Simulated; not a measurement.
BSiAsH4: results and run times by method

BSiAsH4 (SMILES B[SiH]=[AsH]) has 7 atoms, and is taken here as neutral and with spin multiplicity 1. A run at the r²SCAN-D4/def2-SVP level (84 basis functions) needed 4.2 s, on 1 thread of an AMD EPYC (Zen 3). Every run below took under ten seconds.

Neighbour distances include: Si–As 2.20 Å, B–Si 1.92 Å, As–H 1.51 Å, Si–H 1.48 Å. Single points, run with an electronic-structure code. Each run used 1 thread of an AMD EPYC (Zen 3).

Method     Basis                    Energy (hartree)  HOMO–LUMO gap (eV)  Wall time  Notes
r²SCAN-D4  def2-SVP (84 functions)  −2552.12365       2.13                4.2 s      no search from other starts
HF         STO-3G (36 functions)    −2521.50735       –                   0.64 s

No ratio is drawn from the two times, since the runs differ in settings.

The r²SCAN-D4/def2-SVP run was launched with:
    dft run input.yaml --threads 1 --pin off --max-ram 2610MiB --events-out events.jsonl --progress --plain --runs-dir runs

Each time is the wall time of a single run on a host shared with other jobs, which makes it rough. The program was a development build of December 2026, and later builds may differ in speed. Unless noted, its times include a search for a lower state from other starts. Results belong to these settings; their convergence is not shown here.
